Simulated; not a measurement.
# How long does r²SCAN take for NaBa8Ti7O24?

The system is a supercell of composition NaBa8Ti7O24. A run at the r²SCAN level (40 atoms, 1×1×1 shifted k mesh) took 29 s, on one NVIDIA GB300 GPU and 8 threads of an Arm Neoverse V2. Every run below took under five minutes.

Cell: 40 atoms, edges of 7.940 Å, angles of 90°, 12.52 Å³ per atom. Single point with forces, populations and analysis of states, run with an electronic-structure code. Settings: plane waves to 500 eV with PAW; a 1×1×1 shifted k mesh; spin-polarised; symmetry off; total moment held. r²SCAN took 29 s on one NVIDIA GB300 GPU and 8 threads of an Arm Neoverse V2. Result: gap 0.12 eV, largest force 0.440 eV/Å, net moment 1.00 μB.

Starting cell: 40 atoms, edges of 7.940 Å, angles of 90°, 12.52 Å³ per atom. Its atoms' positions may differ from those above. Relaxation of the atoms, computed with an electronic-structure code. Further output: populations. Settings: plane waves to 420 eV with PAW; a 1×1×1 shifted k mesh; spin-polarised; symmetry off. PBEsol took 62 s on one NVIDIA H100 GPU and 2 threads of an AMD EPYC 7R13 (Zen 3). Result: gap 0.06 eV, net moment 3.00 μB.

The r²SCAN run was launched with `dft run in.yaml --threads 8 --pin off --max-ram 118750MiB --runs-dir r --events-out ev --progress --plain --backend cuda --devices 0,`.

Each time is the wall time of a single run on a host shared with other jobs, which makes it rough. Other jobs may have used the GPU too. The times of the program are those of a development build of December 2026. With spin, its times can include a search for a lower state. Gaps lie between the cell's highest filled and lowest empty level on the k mesh. The 1×1×1 mesh is coarse, and a denser one would cost more. Some runs may not have reached the lowest state. Results belong to these settings; their convergence is not shown here.
